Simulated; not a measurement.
# Timings for AgBr2: PBE, CCSD(T) and more

AgBr2 (SMILES BrBr.[Ag+]) has 3 atoms, and is taken here with a charge of +1 and with spin multiplicity 1. A run at the CCSD(T)/def2-TZVPPD level (170 basis functions) took 9.0 s, on 4 threads of an AMD EPYC 9R45 (Zen 5). Every run below took under ten seconds.

Neighbour distances: Br–Br 2.29 Å. No bond of normal length joins Ag and Br2, which come within 5.08 Å. Single points, computed with an electronic-structure code. Settings: def2-TZVPPD (170 functions); core potential. Hardware for each run: 4 threads of an AMD EPYC 9R45 (Zen 5).

| Method | Energy (hartree) | Correlation energy (hartree) | HOMO–LUMO gap (eV) | Wall time | Notes |
| --- | --- | --- | --- | --- | --- |
| PBE-D4 | −5294.23705 | – | – | 2.8 s |  |
| r²SCAN-D4 | −5295.00527 | – | – | 2.9 s |  |
| B3LYP-D4 | −5295.10628 | – | – | 1.1 s |  |
| PBE0-D4 | −5294.39771 | – | 1.08 | 1.1 s |  |
| ωB97M-V | −5294.64906 | – | – | 2.3 s |  |
| CCSD(T) | −5291.89379 | −1.18580 | – | 9.0 s | 18 frozen orbitals |

At the same numerical settings on the same kind of machine, r²SCAN-D4 took about 1.1 times as long as PBE-D4, ωB97M-V about 0.84 times and CCSD(T) about 3.3 times. A ratio under one can come from fewer iterations or a quieter host.

The CCSD(T) run was launched with `dft run in.yaml --threads 4 --pin off --events-out ev --progress --plain --max-ram 9574MiB`.

Times are wall-clock times, each measured once on a shared host, where other jobs can slow it. The times of the program are those of a development build of December 2026. Unless noted, its times include a search for a lower state from other starts. Results belong to these settings; their convergence is not shown here.
